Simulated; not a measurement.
The cost of calculations on C2H5FSSi

C2H5FSSi (SMILES F[Si]1(S)CC1) has 10 atoms, and is taken here as neutral and with spin multiplicity 1. A run at the CCSD(T)/def2-TZVPP level (247 basis functions) needed 42 s, on 4 threads of an AMD EPYC 9R45 (Zen 5). Every run below took under a minute.

Neighbour distances include: Si–S 2.10 Å, Si–F 1.59 Å, Si–C 1.81 to 1.82 Å, C–C 1.59 Å. Single points, computed with an electronic-structure code. Each run used 4 threads of an AMD EPYC 9R45 (Zen 5).

Method     Basis                       Energy (hartree)  Correlation energy (hartree)  HOMO–LUMO gap (eV)  Dipole (D)  Wall time  Notes
PBE-D4     def2-TZVPP (247 functions)  −866.39182        –                             5.25                1.17        1.1 s      also forces
r²SCAN-D4  def2-TZVPP (247 functions)  −866.76960        –                             5.78                1.18        1.9 s      also forces
PBE0-D4    def2-TZVPP (247 functions)  −866.46331        –                             7.39                –           1.3 s
ωB97M-V    def2-TZVPP (247 functions)  −866.80215        –                             11.29               1.12        4.2 s      also forces
ωB97X-V    def2-TZVPP (247 functions)  −866.74552        –                             11.77               –           3.0 s
B2PLYP     def2-TZVPP (247 functions)  −866.53276        –                             –                   –           2.3 s      13 frozen orbitals
MP2        def2-QZVPP (461 functions)  −865.68385        −0.95119                      –                   –           8.5 s      13 frozen orbitals
CCSD(T)    def2-TZVPP (247 functions)  −865.66389        −0.95990                      –                   –           42 s       13 frozen orbitals

On like hardware and at like settings, r²SCAN-D4/def2-TZVPP took about 1.7 times as long as PBE-D4/def2-TZVPP, and ωB97M-V/def2-TZVPP about 3.7 times. No ratio to PBE-D4/def2-TZVPP is drawn for the other higher levels, since the runs differ in settings.

The CCSD(T)/def2-TZVPP run was launched with:
    dft run in.yaml --threads 4 --pin off --events-out ev --progress --plain --max-ram 10444MiB

Each time is the wall time of a single run on a host shared with other jobs, which makes it rough. The times of the program are those of a development build of December 2026. Unless noted, its times include a search for a lower state from other starts. The results hold for the settings shown, and need not be converged.
